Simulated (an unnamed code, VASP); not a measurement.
MgCu2Br4: results and run times by method

The system is a crystal of composition MgCu2Br4. A relaxation of cell and atoms at the r²SCAN+rVV10 level (7 atoms, 6×6×6 k mesh) finished in 49 s in the unnamed code, on 4 threads of an Arm Neoverse V2.

Starting cell: 7 atoms, space group I422, edges of 5.880 Å, angles of 107°, 107° and 114.4°, 22.23 Å³ per atom. Relaxation of cell and atoms, run with the unnamed code. Settings: plane waves to 500 eV with PAW; a 6×6×6 k mesh; no spin polarisation. r²SCAN+rVV10 took 49 s on 4 threads of an Arm Neoverse V2. Result: relaxed volume 22.54 Å³/atom, gap 0.39 eV.

The cell is the same as at the start above. Single point with forces and stress, run with VASP 6.6.1. Settings: plane waves to 600 eV with PAW (Br, Cu, Mg); a 4×4×4 k mesh; no spin polarisation; PBEsol. Result: gap 0.03 eV, pressure 0.0 GPa, largest force 0.024 eV/Å.

The r²SCAN+rVV10 run was launched with:
    dft run input.yaml --threads 4 --pin off --max-ram 4608MiB --backend cpu --events-out ev --progress --plain --runs-dir out

Each time is the wall time of a single run on a shared host, where other jobs can slow it. The unnamed code was a development build of December 2026, and later builds may differ in speed. Gaps are read on the k mesh, which can miss the band edges. Results belong to these settings; their convergence is not shown here.
